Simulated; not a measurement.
# What BLYP and B3LYP cost for C2H11AlBNSi

C2H11AlBNSi (SMILES B[C](N)([AlH2])C[SiH3]) has 17 atoms, and is taken here as neutral and with spin multiplicity 1. A geometry optimisation at the B3LYP-D4/def2-SVP level (147 basis functions) finished in 2.2 min, on 2 threads of an Intel Xeon 6975P-C (Granite Rapids). Every run below took under five minutes.

Neighbour distances at the start include: Si–C 1.91 Å, Al–C 2.06 Å, C–N 1.49 Å, C–C 1.54 Å. Geometry optimisations, run with an electronic-structure code.
- BLYP-D4 (STO-3G, 49 functions; unrestricted): 3.4 min on 1 thread of an Intel Xeon at 2.7 GHz; energy −685.93393 hartree, dipole 3.10 D
- revPBE (STO-3G, 49 functions; no search from other starts): 1.8 min on 1 thread of an Arm Neoverse V1; energy −685.92613 hartree, dipole 3.10 D
- B3LYP-D4 (def2-SVP, 147 functions): 2.2 min on 2 threads of an Intel Xeon 6975P-C (Granite Rapids); energy −694.13214 hartree, dipole 3.20 D

No ratio to BLYP-D4/STO-3G is drawn for B3LYP-D4/def2-SVP, since the runs differ in hardware and settings.

The B3LYP-D4/def2-SVP run was launched with `dft run input.yaml --threads 2 --pin off --max-ram 3072MiB --backend cpu --events-out ev --progress --plain --runs-dir out`.

Each time is the wall time of a single run on a host shared with other jobs, which makes it rough. The times of the program are those of a development build of December 2026. Unless noted, its times include a search for a lower state from other starts. The results hold for the settings shown, and need not be converged.
